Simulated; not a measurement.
# SnSiHSF: results and run times by method

SnSiHSF has 5 atoms, and is taken here as neutral and with spin multiplicity 1. A run at the CCSD(T)/def2-TZVP level (161 basis functions) finished in 50 s, on 2 threads of an Arm Neoverse V1.

Neighbour distances include: Sn–S 2.52 Å, Sn–Si 2.59 Å, Si–S 2.15 Å, Si–F 1.64 Å. Single points, run with an electronic-structure code. Settings: core potential. Each run used 2 threads of an Arm Neoverse V1.
- PBE0 (def2-TZVPD, 194 functions; also forces): 6.9 s; energy −1002.26789 hartree, HOMO–LUMO gap 3.22 eV, dipole 3.30 D
- CCSD(T) (def2-TZVP, 161 functions; 15 frozen orbitals): 50 s; energy −1000.89271 hartree, correlation energy −0.87923 hartree

No ratio is drawn from the two times, since the runs differ in settings.

Another geometry was used too. Neighbour distances include: Sn–S 2.37 Å, Sn–Si 2.55 Å, Si–S 2.31 Å, Si–F 1.63 Å. Single point, computed with an electronic-structure code. Settings: def2-SVP (81 functions); no search from other starts; core potential. r²SCAN-D4 took 1.4 s on 2 threads of an Arm Neoverse V1. Result: energy −1002.21409 hartree.

The CCSD(T)/def2-TZVP run was launched with `dft run input.yaml --threads 2 --pin off --max-ram 4350MiB --events-out events.jsonl --progress --plain --runs-dir runs`.

Times are wall-clock times, each measured once on a shared host, where other jobs can slow it. The times of the program are those of a development build of December 2026. Unless noted, its times include a search for a lower state from other starts. The results hold for the settings shown, and need not be converged.
